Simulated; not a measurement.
# Timings for C3Ge2: PBE, MP2 and more

C3Ge2 has 5 atoms, and is taken here as neutral and with spin multiplicity 3, which need not be its ground state. A run at the MP2/def2-TZVP level (189 basis functions) took 60 s, on 4 threads of an Arm Neoverse V2, building on an earlier run. Every run below took under five minutes.

Neighbour distances: Ge–C 1.85 Å, C–C 1.30 Å. Single points, run with an electronic-structure code. Settings: unrestricted; no search from other starts. Hardware for each run: 4 threads of an Arm Neoverse V2.

| Method | Basis | Energy (hartree) | Correlation energy (hartree) | Wall time | Notes |
| --- | --- | --- | --- | --- | --- |
| BLYP-D4 | def2-TZVP (189 functions) | −4268.31495 | – | 11 s | started from an earlier run |
| PBE-D4 | def2-TZVP (189 functions) | −4267.43570 | – | 11 s | started from an earlier run |
| r²SCAN-D4 | def2-TZVP (189 functions) | −4268.10614 | – | 48 s | started from an earlier run |
| HF | STO-3G (51 functions) | −4215.48013 | – | 4.2 s |  |
| PBE0-D4 | def2-TZVP (189 functions) | −4267.52107 | – | 20 s | started from an earlier run |
| r²SCANh-D4 | def2-TZVP (189 functions) | −4268.07762 | – | 80 s | started from an earlier run |
| MP2 | def2-TZVP (189 functions) | −4265.02365 | −0.80587 | 60 s | 21 frozen orbitals; started from an earlier run |

No ratio to PBE-D4/def2-TZVP is drawn for the higher levels, because of a start from an earlier run. ⟨S²⟩ of the unrestricted determinant reaches 2.79, against 2.00 for a pure spin state.

The MP2/def2-TZVP run was launched with `dft run in.yaml --threads 4 --pin off --events-out ev --progress --plain --max-ram 4787MiB`.

Times are wall-clock times, each measured once on a shared host, where other jobs can slow it. The program was a development build of December 2026, and later builds may differ in speed. The results hold for the settings shown, and need not be converged.
